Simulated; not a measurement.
# W16Si: results and run times by method

The system is a supercell of composition W16Si. A run at the r²SCAN level (17 atoms, 3×3×3 k mesh) finished in 10 s, on 8 threads of an Intel Xeon Platinum 8488C (Sapphire Rapids). Every run below took under a minute.

Cell: 17 atoms, edges of 6.368 Å, angles of 90°, 15.19 Å³ per atom. Single points with forces, run with an electronic-structure code. Settings: a 3×3×3 k mesh; no spin polarisation. Hardware for each run: 8 threads of an Intel Xeon Platinum 8488C (Sapphire Rapids).
- LDA (plane waves to 420 eV with PAW (an earlier set)): 5.0 s; no gap, largest force 0.454 eV/Å
- PBEsol (plane waves to 420 eV with PAW (an earlier set)): 5.4 s; no gap, largest force 0.281 eV/Å
- r²SCAN (plane waves to 500 eV with PAW (an earlier set)): 10 s; no gap, largest force 0.101 eV/Å

No ratio to LDA is drawn for r²SCAN, since the runs differ in settings.

The r²SCAN run was launched with `dft run input.yaml --threads 8 --pin off --max-ram 18841MiB --backend cpu --events-out ev --progress --plain --runs-dir out`.

Times are wall-clock times, each measured once on a shared host, where other jobs can slow it. The times of the program are those of a development build of December 2026. Results belong to these settings; their convergence is not shown here.
